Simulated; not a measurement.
# How long does CCSD(T) take for C7H7N?

C7H7N (SMILES CC1=C(C#N)C=CC1) has 15 atoms, and is taken here as neutral and with spin multiplicity 1. A run at the CCSD(T)/def2-SVP level (147 basis functions) took 50 s, on 2 threads of an Intel Xeon at 2.7 GHz. Every run below took under a minute.

Neighbour distances: C–N 1.16 Å, C–C 1.35 to 1.51 Å, C–H 1.09 to 1.11 Å. Single points, run with an electronic-structure code. Hardware for each run: 2 threads of an Intel Xeon at 2.7 GHz.

| Method | Basis | Energy (hartree) | Correlation energy (hartree) | Wall time | Notes |
| --- | --- | --- | --- | --- | --- |
| MP2 | def2-TZVPP (346 functions) | −324.98504 | −1.30246 | 23 s | 8 frozen orbitals |
| CCSD(T) | def2-SVP (147 functions) | −324.50065 | −1.17572 | 50 s | 8 frozen orbitals |

No ratio is drawn from the two times, since the runs differ in settings.

Another geometry was used too. Neighbour distances: C–N 1.15 Å, C–C 1.34 to 1.50 Å, C–H 1.07 to 1.09 Å. Single point, run with an electronic-structure code. Settings: def2-SVP (147 functions); no search from other starts. r²SCAN-D4 took 2.4 s on 2 threads of an Intel Xeon at 2.7 GHz. Result: energy −325.23344 hartree, HOMO–LUMO gap 3.71 eV.

The CCSD(T)/def2-SVP run was launched with `dft run input.yaml --threads 2 --pin off --max-ram 5220MiB --events-out events.jsonl --progress --plain --runs-dir runs`.

Each time is the wall time of a single run on a shared host, where other jobs can slow it. The times of the program are those of a development build of December 2026. Unless noted, its times include a search for a lower state from other starts. Results belong to these settings; their convergence is not shown here.
